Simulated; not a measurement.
CHBFOZn: results and run times by method

CHBFOZn (SMILES O=B[CH](F)[Zn]) has 6 atoms, and is taken here as neutral and with spin multiplicity 2. A run at the r²SCAN-D4/def2-SVP level (92 basis functions) finished in 1.7 s, on 2 threads of an Intel Xeon 6975P-C (Granite Rapids).

Neighbour distances include: Zn–C 2.25 Å, C–F 1.40 Å, B–O 1.19 Å, B–C 1.52 Å. Single points, run with an electronic-structure code. Settings: unrestricted. Each run used 2 threads of an Intel Xeon 6975P-C (Granite Rapids).

Method     Basis                    Energy (hartree)  Wall time  Notes
r²SCAN-D4  def2-SVP (92 functions)  −2017.42931       1.7 s      no search from other starts
HF         STO-3G (39 functions)    −1991.70722       2.0 s

No ratio is drawn from the two times, since the runs differ in settings. ⟨S²⟩ of the unrestricted determinant reaches 1.76, against 0.75 for a pure spin state.

The r²SCAN-D4/def2-SVP run was launched with:
    dft run input.yaml --threads 2 --pin off --max-ram 4350MiB --events-out events.jsonl --progress --plain --runs-dir runs

Times are wall-clock times, each measured once on a host shared with other jobs, which makes it rough. The program was a development build of December 2026, and later builds may differ in speed. Unless noted, its times include a search for a lower state from other starts. The results hold for the settings shown, and need not be converged.
